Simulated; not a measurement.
# How long does CCSD(T) take for GeSi2H5Cl?

GeSi2H5Cl (SMILES Cl[SiH2][SiH2][GeH]) has 9 atoms, and is taken here as neutral and with spin multiplicity 1. A run at the CCSD(T)/def2-SVP level (111 basis functions) needed 11 s, on 2 threads of an Arm Neoverse V2. Every run below took under a minute.

Neighbour distances include: Ge–Si 2.49 Å, Si–Cl 2.15 Å, Si–Si 2.33 Å, Ge–H 1.60 Å. Single points, run with an electronic-structure code. Hardware for each run: 2 threads of an Arm Neoverse V2.
- MP2 (def2-TZVPP, 244 functions; 24 frozen orbitals): 9.0 s; energy −3116.36114 hartree, correlation energy −0.67515 hartree
- CCSD(T) (def2-SVP, 111 functions; 24 frozen orbitals): 11 s; energy −3115.67640 hartree, correlation energy −0.61744 hartree

No ratio is drawn from the two times, since the runs differ in settings.

The CCSD(T)/def2-SVP run was launched with `dft run input.yaml --threads 2 --pin off --max-ram 4350MiB --events-out events.jsonl --progress --plain --runs-dir runs`.

Times are wall-clock times, each measured once on a host shared with other jobs, which makes it rough. The program was a development build of December 2026, and later builds may differ in speed. Unless noted, its times include a search for a lower state from other starts. Results belong to these settings; their convergence is not shown here.
